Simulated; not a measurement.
# CH2FSi: results and run times by method

CH2FSi has 5 atoms, and is taken here with a charge of +1 and with spin multiplicity 1. A run at the CCSD(T)/def2-TZVPP level (132 basis functions) needed 15 s, on 2 threads of an Intel Xeon 6975P-C (Granite Rapids). Every run below took under a minute.

Neighbour distances: Si–C 1.66 Å, C–F 1.47 Å, Si–H 1.48 Å, F–H 0.96 Å. Single points, computed with an electronic-structure code. Settings: def2-TZVPP (132 functions). Each run used 2 threads of an Intel Xeon 6975P-C (Granite Rapids).

| Method | Energy (hartree) | Correlation energy (hartree) | HOMO–LUMO gap (eV) | Wall time | Notes |
| --- | --- | --- | --- | --- | --- |
| PBE-D4 | −427.87367 | – | – | 0.95 s |  |
| r²SCAN-D4 | −428.06230 | – | – | 1.7 s |  |
| B3LYP-D4 | −428.17960 | – | – | 1.0 s |  |
| PBE0-D4 | −427.88511 | – | 3.82 | 1.2 s |  |
| ωB97M-V | −428.09022 | – | – | 3.5 s |  |
| CCSD(T) | −427.48280 | −0.57512 | – | 15 s | 7 frozen orbitals |

With matching settings and hardware, ωB97M-V took about 2.0 times as long as r²SCAN-D4, and CCSD(T) about 8.5 times.

The CCSD(T) run was launched with `dft run in.yaml --threads 2 --pin off --events-out ev --progress --plain --max-ram 4352MiB`.

Times are wall-clock times, each measured once on a host shared with other jobs, which makes it rough. The times of the program are those of a development build of December 2026. Unless noted, its times include a search for a lower state from other starts. Results belong to these settings; their convergence is not shown here.
